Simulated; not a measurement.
# Th at 4 levels of theory: results, times and hardware

The system is a periodic cell of composition Th. A run at the HSE06 level (1 atom, 1×1×1 k mesh) needed 2.0 min, on 4 threads of an Arm Neoverse V2.

Cell: 1 atom, edges of 14.000, 14.400 and 14.800 Å, angles of 90°. Single points, computed with an electronic-structure code. Settings: plane waves to 420 eV with PAW (another set); a 1×1×1 k mesh; spin-polarised; symmetry off. Hardware for each run: 4 threads of an Arm Neoverse V2.
- PBE (also fields on a grid): 77 s; gap 0.41 eV, net moment 2.00 μB
- revPBE: 3.3 min; gap 0.34 eV, net moment 2.00 μB
- HSE06: 2.0 min; gap 1.60 eV, net moment 2.00 μB
- PBE0: 1.8 min; gap 2.36 eV, net moment 2.00 μB

No ratio to PBE is drawn for HSE06 or PBE0, since the runs differ in settings. From PBE to HSE06 the gap goes from 0.41 to 1.60 eV.

The HSE06 run was launched with `dft run input.yaml --threads 4 --pin off --max-ram 10240MiB --backend cpu --events-out ev --progress --plain --runs-dir out`.

Each time is the wall time of a single run on a host shared with other jobs, which makes it rough. The program was a development build of December 2026, and later builds may differ in speed. With spin, its times can include a search for a lower state. Gaps lie between the cell's highest filled and lowest empty level on the k mesh. Results belong to these settings; their convergence is not shown here.
